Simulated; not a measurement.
# What r²SCAN and CCSD(T) cost for InSnH4F

InSnH4F (SMILES [F][InH][SnH3]) has 7 atoms, and is taken here as neutral and with spin multiplicity 1. A run at the CCSD(T)/def2-TZVP level (155 basis functions) finished in 23 s, on 2 threads of an Intel Xeon 6975P-C (Granite Rapids). Every run below took under a minute.

Neighbour distances: In–Sn 2.77 Å, In–F 1.97 Å, Sn–H 1.71 Å, In–H 1.73 Å. Single points, run with an electronic-structure code. Settings: core potential. Hardware for each run: 2 threads of an Intel Xeon 6975P-C (Granite Rapids).
- PBE0 (def2-TZVPD, 188 functions; also forces): 4.5 s; energy −506.65066 hartree, HOMO–LUMO gap 5.56 eV, dipole 3.10 D
- CCSD(T) (def2-TZVP, 155 functions; 9 frozen orbitals): 23 s; energy −505.28521 hartree, correlation energy −0.89572 hartree

No cost ratio is given, since the runs differ in settings.

Another geometry was used too. Neighbour distances: In–Sn 2.77 Å, In–F 1.97 Å, Sn–H 1.69 to 1.70 Å, In–H 1.73 Å. Single point, computed with an electronic-structure code. Settings: def2-SVP (86 functions); no search from other starts; core potential. r²SCAN-D4 took 0.72 s on 2 threads of an Intel Xeon 6975P-C (Granite Rapids). Result: energy −506.70088 hartree, HOMO–LUMO gap 4.35 eV.

The CCSD(T)/def2-TZVP run was launched with `dft run input.yaml --threads 2 --pin off --max-ram 4350MiB --events-out events.jsonl --progress --plain --runs-dir runs`.

Times are wall-clock times, each measured once on a host shared with other jobs, which makes it rough. The program was a development build of December 2026, and later builds may differ in speed. Unless noted, its times include a search for a lower state from other starts. Results belong to these settings; their convergence is not shown here.
